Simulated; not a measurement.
Timings for YAgTe2: PBEsol and r²SCAN

The system is a crystal of composition YAgTe2. A relaxation of cell and atoms at the r²SCAN+rVV10 level (8 atoms, 6×6×2 k mesh) took 2.9 min, on 4 threads of an Arm Neoverse V1.

Starting cell: 8 atoms, space group P4/nmm, edges of 4.117, 4.117 and 12.710 Å, angles of 90°, 26.93 Å³ per atom. Relaxation of cell and atoms, computed with an electronic-structure code. Further output: fields on a grid. Settings: plane waves to 500 eV with PAW; a 6×6×2 k mesh; no spin polarisation. r²SCAN+rVV10 took 2.9 min on 4 threads of an Arm Neoverse V1. Result: relaxed volume 28.36 Å³/atom, no gap.

Starting cell: 8 atoms, space group P4/nmm, edges of 4.551, 4.551 and 12.873 Å, angles of 90°, 33.33 Å³ per atom. Relaxation of cell and atoms, run with an electronic-structure code. Further output: fields on a grid. Settings: plane waves to 420 eV with PAW; a 6×6×2 k mesh; no spin polarisation. PBEsol took 80 s on 4 threads of an Arm Neoverse V1. Result: relaxed volume 26.93 Å³/atom, no gap.

The r²SCAN+rVV10 run was launched with:
    dft run input.yaml --threads 4 --pin off --max-ram 4608MiB --backend cpu --events-out ev --progress --plain --runs-dir out

Times are wall-clock times, each measured once on a shared host, where other jobs can slow it. The times of the program are those of a development build of December 2026. Results belong to these settings; their convergence is not shown here.
